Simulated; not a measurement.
# Al4O4Cl4: results and run times by method

Al4O4Cl4 has 12 atoms, and is taken here with a charge of +1 and with spin multiplicity 2. A run at the PBE0-D4/def2-SVP level (200 basis functions) needed 79 s, on 4 threads of an Arm Neoverse V1. Every run below took under five minutes.

Neighbour distances: Al–Cl 2.08 Å, Al–Al 2.65 Å, Al–O 1.87 Å. Single points, run with an electronic-structure code. Settings: def2-SVP (200 functions); unrestricted; no search from other starts. Each one ran with 4 threads of an Arm Neoverse V1.

| Method | Energy (hartree) | Wall time | Notes |
| --- | --- | --- | --- |
| BLYP-D4 | −3110.75528 | 2.3 min | started from an earlier run |
| PBE-D4 | −3109.17147 | 2.7 min | started from an earlier run |
| PBE0-D4 | −3109.38252 | 79 s |  |

No ratio to PBE-D4 is drawn for PBE0-D4, since the runs differ in settings.

The PBE0-D4 run was launched with `dft run in.yaml --threads 4 --pin off --events-out ev --progress --plain --max-ram 6963MiB`.

Each time is the wall time of a single run on a host shared with other jobs, which makes it rough. The program was a development build of December 2026, and later builds may differ in speed. Results belong to these settings; their convergence is not shown here.
